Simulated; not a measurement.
Timings for CH11Ge2NSi: r²SCAN, CCSD(T) and more

CH11Ge2NSi (SMILES [SiH3][CH2][GeH2][NH][GeH3]) has 16 atoms, and is taken here as neutral and with spin multiplicity 1. A run at the CCSD(T)/def2-SVP level (165 basis functions) needed 51 s, on 4 threads of an Arm Neoverse V2.

Neighbour distances include: Ge–N 1.83 Å, Ge–C 1.96 Å, Si–C 1.88 Å, Ge–H 1.54 Å. Single points, computed with an electronic-structure code. Hardware for each run: 4 threads of an Arm Neoverse V2.

Method   Basis                       Energy (hartree)  Correlation energy (hartree)  Wall time  Notes
MP2      def2-TZVPP (354 functions)  −4539.50389       −1.04764                      11 s       25 frozen orbitals
CCSD(T)  def2-SVP (165 functions)    −4538.68569       −0.97358                      51 s       25 frozen orbitals

No cost ratio is given, since the runs differ in settings.

Another geometry was used too. Neighbour distances include: Ge–N 1.81 to 1.82 Å, Ge–C 1.97 Å, Si–C 1.90 Å, Ge–H 1.49 to 1.52 Å. Single point, run with an electronic-structure code. Settings: def2-SVP (165 functions); no search from other starts. r²SCAN-D4 took 2.5 s on 4 threads of an Arm Neoverse V2. Result: energy −4542.19498 hartree.

The CCSD(T)/def2-SVP run was launched with:
    dft run input.yaml --threads 4 --pin off --max-ram 7830MiB --events-out events.jsonl --progress --plain --runs-dir runs

Each time is the wall time of a single run on a shared host, where other jobs can slow it. The times of the program are those of a development build of December 2026. Unless noted, its times include a search for a lower state from other starts. The results hold for the settings shown, and need not be converged.
